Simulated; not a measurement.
# CH5FGeO2 at 2 levels of theory: results, times and hardware

CH5FGeO2 (SMILES [CH3][Ge]([OH])([OH])[F]) has 10 atoms, and is taken here as neutral and with spin multiplicity 3, which need not be its ground state. A run at the PBE0/def2-TZVPD level (256 basis functions) took 78 s, on 2 threads of an Intel Xeon at 2.5 GHz (Skylake/Cascade Lake).

Neighbour distances include: Ge–F 1.74 Å, Ge–O 1.76 Å, Ge–C 1.91 Å, O–H 0.96 Å. Single point, run with an electronic-structure code. Settings: def2-TZVPD (256 functions); unrestricted. PBE0 took 78 s on 2 threads of an Intel Xeon at 2.5 GHz (Skylake/Cascade Lake). Result: energy −2367.83598 hartree.

Another geometry was used too. Neighbour distances include: Ge–F 1.78 Å, Ge–O 1.72 to 1.74 Å, Ge–C 1.96 Å, O–H 0.96 Å. Single point, computed with an electronic-structure code. Settings: def2-SVP (113 functions); unrestricted; no search from other starts. r²SCAN-D4 took 14 s on 2 threads of an Intel Xeon at 2.5 GHz (Skylake/Cascade Lake). Result: energy −2367.61132 hartree.

The PBE0/def2-TZVPD run was launched with `dft run input.yaml --threads 2 --pin off --max-ram 4350MiB --events-out events.jsonl --progress --plain --runs-dir runs`.

Times are wall-clock times, each measured once on a host shared with other jobs, which makes it rough. The program was a development build of December 2026, and later builds may differ in speed. Unless noted, its times include a search for a lower state from other starts. Results belong to these settings; their convergence is not shown here.
